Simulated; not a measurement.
# The cost of calculations on C4H6BNOS

C4H6BNOS (SMILES Bc1scnc1OC) has 14 atoms, and is taken here as neutral and with spin multiplicity 1. A run at the CCSD(T)/def2-SVP level (146 basis functions) needed 66 s, on 2 threads of an Arm Neoverse V2. Every run below took under five minutes.

Neighbour distances include: C–S 1.72 to 1.76 Å, C–O 1.33 to 1.42 Å, C–N 1.31 to 1.36 Å, C–C 1.41 Å. Single points, computed with an electronic-structure code. Each one ran with 2 threads of an Arm Neoverse V2.

| Method | Basis | Energy (hartree) | Correlation energy (hartree) | Wall time | Notes |
| --- | --- | --- | --- | --- | --- |
| MP2 | def2-TZVPP (343 functions) | −707.93538 | −1.34378 | 20 s | 12 frozen orbitals |
| CCSD(T) | def2-SVP (146 functions) | −707.27812 | −1.18010 | 66 s | 12 frozen orbitals |

No ratio is drawn from the two times, since the runs differ in settings.

Another geometry was used too. Neighbour distances include: C–S 1.71 to 1.75 Å, C–O 1.33 to 1.42 Å, C–N 1.29 to 1.35 Å, C–C 1.40 Å. Single point, run with an electronic-structure code. Settings: def2-SVP (146 functions); no search from other starts. r²SCAN-D4 took 3.6 s on 2 threads of an Arm Neoverse V2. Result: energy −708.47300 hartree, HOMO–LUMO gap 3.36 eV.

The CCSD(T)/def2-SVP run was launched with `dft run input.yaml --threads 2 --pin off --max-ram 5220MiB --events-out events.jsonl --progress --plain --runs-dir runs`.

Times are wall-clock times, each measured once on a host shared with other jobs, which makes it rough. The program was a development build of December 2026, and later builds may differ in speed. Unless noted, its times include a search for a lower state from other starts. The results hold for the settings shown, and need not be converged.
